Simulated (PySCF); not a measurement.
# C9H10O2: results and run times by method

C9H10O2 (SMILES COC(=O)c1ccc(C)cc1) has 21 atoms, and is taken here as neutral and with spin multiplicity 1. An NMR calculation at the PBE0/pcSseg-1 level (237 basis functions) needed 21 s in PySCF, on 2 threads of an Intel Xeon 6975P-C (Granite Rapids).

Neighbour distances: C–O 1.21 to 1.41 Å, C–C 1.39 to 1.50 Å, C–H 1.09 to 1.10 Å. NMR calculations, run with PySCF 2.14.0 (with in-house routines). Settings: density fitting. Each one ran with 2 threads of an Intel Xeon 6975P-C (Granite Rapids).
- KT2 (pcSseg-2, 536 functions): 97 s; mean C shielding 68.6 ppm, mean H shielding 26.27 ppm, HOMO–LUMO gap 4.16 eV
- PBE0 (pcSseg-1, 237 functions; also field gradients): 21 s; mean C shielding 66.0 ppm, mean H shielding 26.27 ppm, HOMO–LUMO gap 6.02 eV

No ratio is drawn from the two times, since the runs differ in settings.

Times are wall-clock times, each measured once on a shared host, where other jobs can slow it. Results belong to these settings; their convergence is not shown here.
